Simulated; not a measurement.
# C2H2F2O at 4 levels of theory: results, times and hardware

C2H2F2O (SMILES O[C](F)[CH+]F) has 7 atoms, and is taken here with a charge of +1 and with spin multiplicity 2. A run at the MP2/def2-TZVPP level (183 basis functions) finished in 5.4 s, on 1 thread of an Intel Xeon Platinum 8488C (Sapphire Rapids).

Neighbour distances include: C–F 1.29 Å, C–O 1.28 Å, C–C 1.42 Å, O–H 0.99 Å. Single points, run with an electronic-structure code. Settings: unrestricted. Hardware for each run: 1 thread of an Intel Xeon Platinum 8488C (Sapphire Rapids).

| Method | Basis | Energy (hartree) | Correlation energy (hartree) | Wall time | Notes |
| --- | --- | --- | --- | --- | --- |
| PBE0 | def2-TZVPD (212 functions) | −351.75058 | – | 9.6 s | also forces |
| MP2 | def2-TZVPP (183 functions) | −351.45511 | −1.00031 | 5.4 s | 5 frozen orbitals |
| CCSD(T) | def2-SVP (80 functions) | −350.84121 | −0.82392 | 18 s | 5 frozen orbitals |

No ratio to PBE0/def2-TZVPD is drawn for MP2/def2-TZVPP or CCSD(T)/def2-SVP, since the runs differ in settings.

Another geometry was used too. Neighbour distances include: C–F 1.28 to 1.30 Å, C–O 1.27 Å, C–C 1.41 Å, O–H 0.99 Å. Single point, computed with an electronic-structure code. Settings: def2-SVP (80 functions); unrestricted; no search from other starts. r²SCAN-D4 took 2.3 s on 1 thread of an Intel Xeon Platinum 8488C (Sapphire Rapids). Result: energy −351.52394 hartree.

The MP2/def2-TZVPP run was launched with `dft run input.yaml --threads 1 --pin off --max-ram 2610MiB --events-out events.jsonl --progress --plain --runs-dir runs`.

Times are wall-clock times, each measured once on a shared host, where other jobs can slow it. The times of the program are those of a development build of December 2026. Unless noted, its times include a search for a lower state from other starts. Results belong to these settings; their convergence is not shown here.
